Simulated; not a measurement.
# Timings for C3H9BrOSi: r²SCAN, CCSD(T) and more

C3H9BrOSi (SMILES COC[SiH](C)Br) has 15 atoms, and is taken here as neutral and with spin multiplicity 1. A run at the CCSD(T)/def2-SVP level (151 basis functions) finished in 47 s, on 2 threads of an Intel Xeon Platinum 8488C (Sapphire Rapids). Every run below took under a minute.

Neighbour distances include: Si–Br 2.26 Å, Si–C 1.87 to 1.90 Å, C–O 1.40 to 1.41 Å, Si–H 1.49 Å. Single points, run with an electronic-structure code. Hardware for each run: 2 threads of an Intel Xeon Platinum 8488C (Sapphire Rapids).

| Method | Basis | Energy (hartree) | Correlation energy (hartree) | Wall time | Notes |
| --- | --- | --- | --- | --- | --- |
| MP2 | def2-TZVPP (340 functions) | −3056.35180 | −1.15931 | 14 s | 18 frozen orbitals |
| CCSD(T) | def2-SVP (151 functions) | −3055.57862 | −1.02832 | 47 s | 18 frozen orbitals |

No cost ratio is given, since the runs differ in settings.

Another geometry was used too. Neighbour distances include: Si–Br 2.22 Å, Si–C 1.89 to 1.90 Å, C–O 1.40 to 1.41 Å, Si–H 1.46 Å. Single point, run with an electronic-structure code. Settings: def2-SVP (151 functions); no search from other starts. r²SCAN-D4 took 2.4 s on 2 threads of an Intel Xeon Platinum 8488C (Sapphire Rapids). Result: energy −3057.95279 hartree, HOMO–LUMO gap 6.47 eV.

The CCSD(T)/def2-SVP run was launched with `dft run input.yaml --threads 2 --pin off --max-ram 5220MiB --events-out events.jsonl --progress --plain --runs-dir runs`.

Each time is the wall time of a single run on a shared host, where other jobs can slow it. The program was a development build of December 2026, and later builds may differ in speed. Unless noted, its times include a search for a lower state from other starts. Results belong to these settings; their convergence is not shown here.
